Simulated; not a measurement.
# What HF and r²SCAN cost for C2H7AlO2

C2H7AlO2 has 12 atoms, and is taken here as neutral and with spin multiplicity 1. A run at the r²SCAN-D4/def2-SVP level (109 basis functions) finished in 0.99 s, on 2 threads of an Intel Xeon 6975P-C (Granite Rapids). Every run below took under ten seconds.

Neighbour distances include: Al–O 1.86 to 1.87 Å, Al–C 2.00 Å, C–O 1.50 Å, Al–H 1.53 Å. Single points, run with an electronic-structure code. Each one ran with 2 threads of an Intel Xeon 6975P-C (Granite Rapids).

| Method | Basis | Energy (hartree) | HOMO–LUMO gap (eV) | Wall time | Notes |
| --- | --- | --- | --- | --- | --- |
| r²SCAN-D4 | def2-SVP (109 functions) | −472.84230 | 6.78 | 0.99 s | no search from other starts |
| HF | STO-3G (36 functions) | −465.54625 | – | 0.18 s |  |

No ratio is drawn from the two times, since the runs differ in settings.

The r²SCAN-D4/def2-SVP run was launched with `dft run input.yaml --threads 2 --pin off --max-ram 5220MiB --events-out events.jsonl --progress --plain --runs-dir runs`.

Times are wall-clock times, each measured once on a host shared with other jobs, which makes it rough. The times of the program are those of a development build of December 2026. Unless noted, its times include a search for a lower state from other starts. Results belong to these settings; their convergence is not shown here.
